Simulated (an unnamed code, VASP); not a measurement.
# HfAl: results and run times by method

The system is a crystal of composition HfAl. A relaxation of cell and atoms at the r²SCAN level (2 atoms, 14×14×10 k mesh) took 56 s in the unnamed code, on 1 thread of an Intel Xeon 6975P-C (Granite Rapids).

Starting cell: 2 atoms, space group P4/mmm, edges of 2.911, 2.911 and 4.213 Å, angles of 90°, 17.85 Å³ per atom. Relaxation of cell and atoms, run with the unnamed code. Further output: fields on a grid. Settings: plane waves to 500 eV with PAW; a 14×14×10 k mesh; no spin polarisation. r²SCAN took 56 s on 1 thread of an Intel Xeon 6975P-C (Granite Rapids). Result: relaxed volume 18.60 Å³/atom, no gap.

Starting cell: 2 atoms, space group P4/mmm, edges of 2.896, 2.896 and 4.187 Å, angles of 90°, 17.55 Å³ per atom. Relaxation of cell and atoms, run with VASP 6.6.1. Settings: plane waves to 500 eV with PAW (Al, Hf_pv); a 14×14×10 k mesh; no spin polarisation; revPBE. Result: relaxed volume 19.14 Å³/atom, no gap.

A busy host probably lengthened the run of revPBE.

The r²SCAN run was launched with `dft run input.yaml --threads 1 --pin off --max-ram 2560MiB --backend cpu --events-out ev --progress --plain --runs-dir out`.

Times are wall-clock times, each measured once on a shared host, where other jobs can slow it. The unnamed code was a development build of December 2026, and later builds may differ in speed. The results hold for the settings shown, and need not be converged.
